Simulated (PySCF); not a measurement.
# The cost of calculations on C7H12

C7H12 (SMILES CC(C)=CC1CC1) has 19 atoms, and is taken here as neutral and with spin multiplicity 1. A TDDFT calculation at the PBE0/def2-SVPD level (236 basis functions) finished in 43 s in PySCF, on 1 thread of an Arm Neoverse V1. Every run below took under a minute.

Neighbour distances: C–C 1.33 to 1.51 Å, C–H 1.08 to 1.09 Å. TDDFT calculations with polarisability, run with PySCF 2.14.0 (with in-house routines). Settings: density fitting. Each one ran with 1 thread of an Arm Neoverse V1.
- LC-ωPBE (cc-pVDZ, 158 functions; 1 singlet and 2 triplets; Tamm–Dancoff): 31 s; lowest singlet excitation 7.42 eV, HOMO–LUMO gap 12.00 eV
- PBE0 (def2-SVPD, 236 functions; 6 singlets and 2 triplets): 43 s; lowest singlet excitation 6.02 eV, HOMO–LUMO gap 6.94 eV

No ratio is drawn from the two times, since the runs differ in settings.

Times are wall-clock times, each measured once on a host shared with other jobs, which makes it rough. The results hold for the settings shown, and need not be converged.
